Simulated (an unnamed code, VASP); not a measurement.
# LiAl31HO48: results and run times by method

The system is a supercell of composition LiAl31HO48 with a charge of −1 per cell. A run at the HSE06 level (81 atoms, 1×1×1 k mesh) took 11 min in VASP, on one NVIDIA H100 GPU and 4 MPI ranks on an AMD EPYC 7R13 (Zen 3).

Cell: 81 atoms, edges of 10.361 Å, angles of 55.3°, 8.65 Å³ per atom. Single points with forces and stress, run with VASP 6.6.1. Settings: a 1×1×1 k mesh; no spin polarisation.

| Method | Basis | Largest force (eV/Å) | Wall time | Hardware | Notes |
| --- | --- | --- | --- | --- | --- |
| PBE | PAW (Al, H, Li_sv, O), 650 eV | 0.066 | 10 min | 1 MPI rank, virtual AMD Turin |  |
| r²SCAN | PAW (Al, H, Li_sv, O), 720 eV | 0.242 | 78 min | 1 MPI rank, virtual AMD Turin | also fields on a grid |
| HSE06 | PAW (Al, H, Li_sv, O), 650 eV | 0.389 | 11 min | 1 × NVIDIA H100 + 4 MPI ranks, AMD EPYC 7R13 (Zen 3) | PRECFOCK = Fast |

No ratio to PBE is drawn for r²SCAN or HSE06, since the runs differ in hardware or settings. The times of r²SCAN and HSE06 include a first step with PBE, which took 19 min and 3.4 min. A busy host probably lengthened the runs of PBE, r²SCAN and HSE06.

The cell is the same as above. Single points with forces, run with the unnamed code. Settings: a 1×1×1 k mesh; no spin polarisation. Hardware for each run: 8 threads of an Intel Xeon Platinum 8259CL (Cascade Lake).

| Method | Basis | Gap (eV) | Largest force (eV/Å) | Notes |
| --- | --- | --- | --- | --- |
| PBE | PAW (an earlier set), 420 eV | 5.64 | 0.012 | started from an earlier run |
| r²SCAN | PAW (an earlier set), 500 eV | 6.51 | 0.324 |  |
| HSE06 | PAW (an earlier set), 420 eV | 7.54 | 0.484 | started from an earlier run; also populations and analysis of states |

No ratio to PBE is drawn for r²SCAN or HSE06, since the runs differ in settings. From PBE to HSE06 the gap goes from 5.64 to 7.54 eV.

Each step of the HSE06 (VASP) run was launched with `mpirun -np 4 vasp_gam > vasp.out`.

Times are wall-clock times, each measured once on a shared host, where other jobs can slow it. Other jobs may have used the GPU too. The unnamed code was a development build of December 2026. Gaps lie between the cell's highest filled and lowest empty level on the k mesh. The 1×1×1 mesh is coarse, and a denser one would cost more. The results hold for the settings shown, and need not be converged.
